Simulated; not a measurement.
# Cl3: results and run times by method

Cl3 (SMILES ClCl.[Cl-]) has 3 atoms, and is taken here with a charge of −1 and with spin multiplicity 1. A run at the CCSD(T)/def2-TZVPPD level (153 basis functions) finished in 7.0 s, on 2 threads of an Arm Neoverse V2. Every run below took under ten seconds.

Neighbour distances: Cl–Cl 2.29 Å. No bond of normal length joins Cl and Cl2, which come within 2.87 Å. Single points, computed with an electronic-structure code. Settings: def2-TZVPPD (153 functions). Each one ran with 2 threads of an Arm Neoverse V2.
- PBE-D4: 1.0 s; energy −1380.16286 hartree
- r²SCAN-D4: 2.6 s; energy −1380.62123 hartree
- B3LYP-D4: 1.8 s; energy −1380.76495 hartree
- PBE0-D4: 1.8 s; energy −1380.25126 hartree, HOMO–LUMO gap 3.30 eV
- ωB97M-V: 4.9 s; energy −1380.62737 hartree
- CCSD(T) (15 frozen orbitals): 7.0 s; energy −1379.23359 hartree, correlation energy −0.68451 hartree

At the same numerical settings on the same kind of machine, r²SCAN-D4 took about 2.6 times as long as PBE-D4, ωB97M-V about 4.9 times and CCSD(T) about 7.0 times.

The CCSD(T) run was launched with `dft run in.yaml --threads 2 --pin off --events-out ev --progress --plain --max-ram 5222MiB`.

Each time is the wall time of a single run on a host shared with other jobs, which makes it rough. The program was a development build of December 2026, and later builds may differ in speed. Unless noted, its times include a search for a lower state from other starts. The results hold for the settings shown, and need not be converged.
